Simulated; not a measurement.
# How long does RPA@PBE take for Bi2Te3?

Bi2Te3 has 5 atoms, and is taken here with a charge of −1 and with spin multiplicity 2. A run at the RPA@PBE/def2-TZVPD level (289 basis functions) needed 44 s, on 4 threads of an Arm Neoverse V2, building on an earlier run. Every run below took under a minute.

Neighbour distances: Bi–Bi 3.23 Å, Bi–Te 2.73 to 2.94 Å. Single points, computed with an electronic-structure code. Settings: def2-TZVPD (289 functions); unrestricted; no search from other starts; core potential; started from an earlier run. Each one ran with 4 threads of an Arm Neoverse V2.

| Method | Energy (hartree) | Correlation energy (hartree) | Wall time | Notes |
| --- | --- | --- | --- | --- |
| BLYP-D4 | −1233.44158 | – | 15 s |  |
| PBE-D4 | −1233.68380 | – | 15 s | also forces |
| r²SCAN-D4 | −1234.14155 | – | 25 s |  |
| PBE0-D4 | −1233.66661 | – | 26 s |  |
| MP2 | −1230.59463 | −2.24342 | 48 s | 20 frozen orbitals |
| RPA@PBE | −1231.06912 | −2.80664 | 44 s | 20 frozen orbitals |

No ratio to PBE-D4 is drawn for the higher levels, since the runs differ in settings. ⟨S²⟩ of the unrestricted determinant reaches 1.07, against 0.75 for a pure spin state.

The RPA@PBE run was launched with `dft run in.yaml --threads 4 --pin off --events-out ev --progress --plain --max-ram 4787MiB`.

Each time is the wall time of a single run on a host shared with other jobs, which makes it rough. The times of the program are those of a development build of December 2026. The results hold for the settings shown, and need not be converged.
